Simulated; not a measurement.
# CH5AlBN at 2 levels of theory: results, times and hardware

CH5AlBN has 9 atoms, and is taken here with a charge of +1 and with spin multiplicity 2. A run at the B3LYP5/6-31G level (50 basis functions) needed 6.0 s, on 2 threads of an Arm Neoverse V2. Every run below took under ten seconds.

Neighbour distances include: Al–N 1.77 Å, Al–C 2.15 Å, Al–B 1.96 Å, B–C 1.46 Å. Single point, run with an electronic-structure code. Settings: 6-31G (50 functions); unrestricted. B3LYP5 took 6.0 s on 2 threads of an Arm Neoverse V2. Result: energy −362.63274 hartree.

Another geometry was used too. Neighbour distances include: Al–N 1.77 Å, Al–C 2.16 Å, Al–B 1.98 Å, B–C 1.47 Å. The geometry need not be a minimum. Single point, computed with an electronic-structure code. Settings: 6-31G* (70 functions); unrestricted. PBE-D3(BJ)-ATM took 5.0 s on 2 threads of an Arm Neoverse V2. Result: energy −362.47447 hartree.

The B3LYP5/6-31G run was launched with `dft run in.yaml --threads 2 --pin off --events-out ev --progress --plain --max-ram 4352MiB`.

Times are wall-clock times, each measured once on a host shared with other jobs, which makes it rough. The times of the program are those of a development build of December 2026. Unless noted, its times include a search for a lower state from other starts. Results belong to these settings; their convergence is not shown here.
